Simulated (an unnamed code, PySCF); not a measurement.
# How long does CCSD(T) take for TiBr3Cl?

TiBr3Cl (SMILES [Cl][Ti]([Br])([Br])[Br]) has 5 atoms, and is taken here as neutral and with spin multiplicity 1. A run at the CCSD(T)/def2-SVP level (145 basis functions) took 36 s in the unnamed code, on 4 threads of an Arm Neoverse V2.

Neighbour distances: Ti–Br 2.32 Å, Ti–Cl 2.16 Å. Single points, computed with the unnamed code. Hardware for each run: 4 threads of an Arm Neoverse V2.

| Method | Basis | Energy (hartree) | Correlation energy (hartree) | HOMO–LUMO gap (eV) | Dipole (D) | Wall time | Notes |
| --- | --- | --- | --- | --- | --- | --- | --- |
| LDA | def2-TZVPP (250 functions) | −9018.26641 | – | 3.02 | – | 2.1 s |  |
| revPBE-D4 | def2-TZVPP (250 functions) | −9031.60889 | – | 3.09 | – | 4.0 s |  |
| B97M-V | def2-TZVPP (250 functions) | −9030.71531 | – | 3.46 | – | 18 s |  |
| r²SCAN-D4 | def2-TZVPP (250 functions) | −9032.34346 | – | 3.39 | 0.15 | 12 s | also forces |
| BHLYP-D4 | def2-TZVPP (250 functions) | −9032.36069 | – | 7.13 | – | 10 s |  |
| HSE06-D4 | def2-TZVPP (250 functions) | −9031.18233 | – | 4.30 | – | 9.5 s |  |
| PBE0-D4 | def2-TZVPP (250 functions) | −9031.18436 | – | 5.06 | – | 9.0 s |  |
| PBE-QIDH | def2-TZVPP (250 functions) | −9030.05800 | – | – | – | 14 s | 37 frozen orbitals |
| MP2 | def2-TZVPP (250 functions) | −9026.88567 | −1.46829 | – | – | 8.5 s | 37 frozen orbitals |
| RPA@PBE | def2-TZVPP (250 functions) | −9027.48284 | −2.19198 | – | – | 9.5 s | 37 frozen orbitals |
| CCSD(T) | def2-SVP (145 functions) | −9025.37935 | −1.19883 | – | – | 36 s | 37 frozen orbitals |

At the same numerical settings on the same kind of machine, PBE-QIDH/def2-TZVPP took about 6.5 times as long as LDA/def2-TZVPP, MP2/def2-TZVPP about 4.0 times and RPA@PBE/def2-TZVPP about 4.4 times. No ratio to LDA/def2-TZVPP is drawn for r²SCAN-D4/def2-TZVPP or CCSD(T)/def2-SVP, since the runs differ in settings.

Neighbour distances: Ti–Br 2.32 Å, Ti–Cl 2.16 Å. Single points, computed with PySCF 2.14.0. Settings: def2-TZVPP (250 functions); density fitting. Hardware for each run: 2 threads of an Intel Xeon 6975P-C (Granite Rapids).

| Method | Energy (hartree) | HOMO–LUMO gap (eV) | Dipole (D) | Notes |
| --- | --- | --- | --- | --- |
| PBE-D4 | −9030.88605 | 3.07 | 0.17 |  |
| r²SCAN-D4 | −9032.34325 | 3.39 | 0.15 |  |
| PBE0-D4 | −9031.18445 | 5.06 | 0.15 |  |
| PBE-QIDH | −9029.93377 | – | – | 52 frozen orbitals |

The CCSD(T)/def2-SVP run was launched with `dft run in.yaml --threads 4 --pin off --events-out ev --progress --plain --max-ram 11315MiB`.

Times are wall-clock times, each measured once on a shared host, where other jobs can slow it. The unnamed code was a development build of December 2026, and later builds may differ in speed. Unless noted, its times include a search for a lower state from other starts. The results hold for the settings shown, and need not be converged.
